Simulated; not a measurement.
# Timings for CuBiO4: PBE and r²SCAN

The system is a crystal of composition CuBiO4. A run at the r²SCAN level (6 atoms, 8×8×6 k mesh) needed 21 s, on 1 thread of an AMD EPYC 9R45 (Zen 5). Every run below took under a minute.

Starting cell: 6 atoms, space group Pmmm, edges of 3.458, 4.481 and 5.668 Å, angles of 90°, 14.64 Å³ per atom. Relaxation of cell and atoms, run with an electronic-structure code. Further output: populations. Settings: plane waves to 420 eV with PAW; a 4×3×2 k mesh; spin-polarised. PBE took 57 s on 1 thread of an AMD EPYC 9R45 (Zen 5). Result: relaxed volume 16.36 Å³/atom, no gap, net moment 0.02 μB.

Another cell: 6 atoms, space group Pmmm, edges of 3.775, 4.404 and 6.322 Å, angles of 90°, 17.52 Å³ per atom. Single point with forces and stress, computed with an electronic-structure code. Settings: plane waves to 500 eV with PAW; an 8×8×6 k mesh; no spin polarisation. r²SCAN took 21 s on 1 thread of an AMD EPYC 9R45 (Zen 5). Result: no gap, pressure −3.6 GPa, largest force 0.317 eV/Å.

The r²SCAN run was launched with `dft run input.yaml --threads 1 --pin off --max-ram 2560MiB --backend cpu --events-out ev --progress --plain --runs-dir out`.

Each time is the wall time of a single run on a shared host, where other jobs can slow it. The times of the program are those of a development build of December 2026. The 4×3×2 mesh is coarse, and a denser one would cost more. Some runs may not have reached the lowest state. The results hold for the settings shown, and need not be converged.
